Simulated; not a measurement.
Timings for CH6ClMgN: PBE, CCSD(T) and more

CH6ClMgN has 10 atoms, and is taken here as neutral and with spin multiplicity 1. A run at the CCSD(T)/def2-TZVPP level (220 basis functions) finished in 99 s, on 4 threads of an Arm Neoverse V1. Every run below took under five minutes.

Neighbour distances include: Mg–Cl 2.24 Å, Mg–N 2.17 Å, C–N 1.47 Å, Mg–H 1.71 Å. The geometry need not be a minimum. Single points, computed with an electronic-structure code. Each run used 4 threads of an Arm Neoverse V1.

Method     Basis                       Energy (hartree)  Correlation energy (hartree)  HOMO–LUMO gap (eV)  Wall time  Notes
BLYP-D4    def2-TZVPP (220 functions)  −756.84981        –                             –                   1.6 s
PBE-D4     def2-TZVPP (220 functions)  −756.44308        –                             –                   1.6 s
B97M-V     def2-TZVPP (220 functions)  −756.71983        –                             –                   8.5 s
r²SCAN-D4  def2-TZVPP (220 functions)  −756.77134        –                             –                   3.5 s
HF         STO-3G (34 functions)       −746.44606        –                             –                   0.10 s
B3LYP-D4   def2-TZVPP (220 functions)  −756.94145        –                             –                   2.1 s
PBE0-D4    def2-TZVPP (220 functions)  −756.51502        –                             6.86                2.4 s
ωB97M-V    def2-TZVPP (220 functions)  −756.79527        –                             –                   7.0 s
PBE-QIDH   def2-TZVPP (220 functions)  −756.38333        –                             –                   4.0 s      8 frozen orbitals
MP2        def2-QZVPP (427 functions)  −755.97968        −0.88989                      –                   15 s       8 frozen orbitals
RPA@PBE    def2-TZVPP (220 functions)  −756.34372        −1.31877                      –                   3.8 s      8 frozen orbitals
CCSD(T)    def2-TZVPP (220 functions)  −755.94243        −0.87937                      –                   99 s       8 frozen orbitals

On like hardware and at like settings, PBE-QIDH/def2-TZVPP took about 2.4 times as long as PBE-D4/def2-TZVPP, RPA@PBE/def2-TZVPP about 2.3 times and CCSD(T)/def2-TZVPP about 60 times. No ratio to PBE-D4/def2-TZVPP is drawn for MP2/def2-QZVPP, since the runs differ in settings.

The CCSD(T)/def2-TZVPP run was launched with:
    dft run in.yaml --threads 4 --pin off --events-out ev --progress --plain --max-ram 9574MiB

Times are wall-clock times, each measured once on a host shared with other jobs, which makes it rough. The program was a development build of December 2026, and later builds may differ in speed. Unless noted, its times include a search for a lower state from other starts. The results hold for the settings shown, and need not be converged.
